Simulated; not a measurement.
# The cost of calculations on Ga48AlN48

The system is a slab of composition Ga48AlN48. A run at the HSE06 level (97 atoms, 1×1×1 k mesh) needed 3.1 min, on one NVIDIA GB300 GPU and 8 threads of an Arm Neoverse V2.

Cell: 97 atoms, edges of 10.371, 9.548 and 22.188 Å, angles of 90°. Single point with forces, populations and analysis of states, computed with an electronic-structure code. Settings: plane waves to 420 eV with PAW; a 1×1×1 k mesh; spin-polarised. HSE06 took 3.1 min on one NVIDIA GB300 GPU and 8 threads of an Arm Neoverse V2. Result: gap 1.37 eV, largest force 0.261 eV/Å, net moment 1.00 μB.

Starting cell: 97 atoms, edges of 10.371, 9.548 and 22.188 Å, angles of 90°. Its atoms' positions may differ from those above. Relaxation of the atoms, run with an electronic-structure code. Further output: populations. Settings: plane waves to 420 eV with PAW; a 2×2×1 k mesh; spin-polarised. PBEsol took 1.9 min on one NVIDIA GB300 GPU and 8 threads of an Arm Neoverse V2. Result: gap 0.31 eV, net moment 1.00 μB.

The HSE06 run was launched with `dft run in.yaml --threads 8 --pin off --max-ram 76000MiB --runs-dir r --events-out ev --progress --plain --backend cuda --devices 0,`.

Times are wall-clock times, each measured once on a shared host, where other jobs can slow it. Other jobs may have used the GPU too. The times of the program are those of a development build of December 2026. With spin, its times can include a search for a lower state. Gaps lie between the cell's highest filled and lowest empty level on the k mesh. Results belong to these settings; their convergence is not shown here.
